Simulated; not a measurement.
# What r²SCAN and CCSD(T) cost for C5H6SSe

C5H6SSe (SMILES C[Se]c1cccs1) has 13 atoms, and is taken here as neutral and with spin multiplicity 1. A run at the CCSD(T)/def2-SVP level (150 basis functions) took 11 s, on 4 threads of an AMD EPYC 9R45 (Zen 5). Every run below took under a minute.

Neighbour distances: C–Se 1.89 to 1.94 Å, C–S 1.72 to 1.73 Å, C–C 1.37 to 1.42 Å, C–H 1.09 to 1.10 Å. Single points, computed with an electronic-structure code. Hardware for each run: 4 threads of an AMD EPYC 9R45 (Zen 5).

| Method | Basis | Energy (hartree) | Correlation energy (hartree) | Wall time | Notes |
| --- | --- | --- | --- | --- | --- |
| MP2 | def2-TZVPP (329 functions) | −2991.52355 | −1.26453 | 4.2 s | 19 frozen orbitals |
| CCSD(T) | def2-SVP (150 functions) | −2990.73005 | −1.12458 | 11 s | 19 frozen orbitals |

No ratio is drawn from the two times, since the runs differ in settings.

Another geometry was used too. Neighbour distances: C–Se 1.89 to 1.95 Å, C–S 1.72 to 1.74 Å, C–C 1.36 to 1.41 Å, C–H 1.07 to 1.09 Å. Single point, computed with an electronic-structure code. Settings: def2-SVP (150 functions); no search from other starts. r²SCAN-D4 took 0.78 s on 4 threads of an AMD EPYC 9R45 (Zen 5). Result: energy −2993.16515 hartree.

The CCSD(T)/def2-SVP run was launched with `dft run input.yaml --threads 4 --pin off --max-ram 7830MiB --events-out events.jsonl --progress --plain --runs-dir runs`.

Each time is the wall time of a single run on a shared host, where other jobs can slow it. The times of the program are those of a development build of December 2026. Unless noted, its times include a search for a lower state from other starts. The results hold for the settings shown, and need not be converged.
